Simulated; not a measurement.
# Timings for C20H13F6NO4S4: PBE, PBE0 and more

C20H13F6NO4S4 has 48 atoms, and is taken here with a charge of +1 and with spin multiplicity 2. A run at the PBE0-D4/def2-SVP level (571 basis functions) finished in 18 s, on one NVIDIA H100 GPU and 2 threads of an AMD EPYC 7R13 (Zen 3). Every run below took under a minute.

Neighbour distances include: S–O 1.47 to 1.49 Å, N–S 1.64 to 1.65 Å, C–S 1.78 to 1.92 Å, C–F 1.33 to 1.35 Å. No bond of normal length joins C2F6NO4S2 and C18H13S2, which come within 2.25 Å. Single points, run with an electronic-structure code. Settings: def2-SVP (571 functions); unrestricted; no search from other starts; density fitting. Each run used one NVIDIA H100 GPU and 2 threads of an AMD EPYC 7R13 (Zen 3).

| Method | Energy (hartree) | Wall time | Notes |
| --- | --- | --- | --- |
| PBE-D4 | −3312.73282 | 15 s | started from an earlier run |
| PBE0-D4 | −3312.83539 | 18 s |  |
| ωB97M-V | −3314.54859 | 22 s | started from an earlier run |

No ratio to PBE-D4 is drawn for PBE0-D4 or ωB97M-V, because of different settings or a start from an earlier run.

The PBE0-D4 run was launched with `dft run in.yaml --threads 2 --pin off --events-out ev --progress --plain --max-ram 32768MiB --backend cuda --devices 0, --max-vram 18GiB`.

Times are wall-clock times, each measured once on a host shared with other jobs, which makes it rough. Other jobs may have used the GPU too. The times of the program are those of a development build of December 2026. Results belong to these settings; their convergence is not shown here.
